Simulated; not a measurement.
# B32P31Br: results and run times by method

The system is a supercell of composition B32P31Br. A run at the HSE06 level (64 atoms, 1×1×1 shifted k mesh) finished in 92 s, on 7 threads of an Arm Neoverse V2. Every run below took under five minutes.

Cell: 64 atoms, edges of 9.040 Å, angles of 90°, 11.54 Å³ per atom. Single point with forces, populations and analysis of states, computed with an electronic-structure code. Settings: plane waves to 420 eV with PAW; a 1×1×1 shifted k mesh; no spin polarisation; symmetry off. HSE06 took 92 s on 7 threads of an Arm Neoverse V2. Result: largest force 0.065 eV/Å.

At one k point in this cell, the results of HSE06 may be off.

Starting cell: 64 atoms, edges of 9.040 Å, angles of 90°, 11.54 Å³ per atom. Its atoms' positions may differ from those above. Relaxation of the atoms, run with an electronic-structure code. Further output: populations. Settings: plane waves to 420 eV with PAW; a 1×1×1 shifted k mesh; no spin polarisation; symmetry off. PBEsol took 26 s on 7 threads of an Arm Neoverse V2. Result: gap 0.66 eV.

The HSE06 run was launched with `dft run in.yaml --threads 7 --pin off --max-ram 13300MiB --runs-dir r --events-out ev --progress --plain`.

Each time is the wall time of a single run on a shared host, where other jobs can slow it. The program was a development build of December 2026, and later builds may differ in speed. Gaps lie between the cell's highest filled and lowest empty level on the k mesh. Results belong to these settings; their convergence is not shown here.
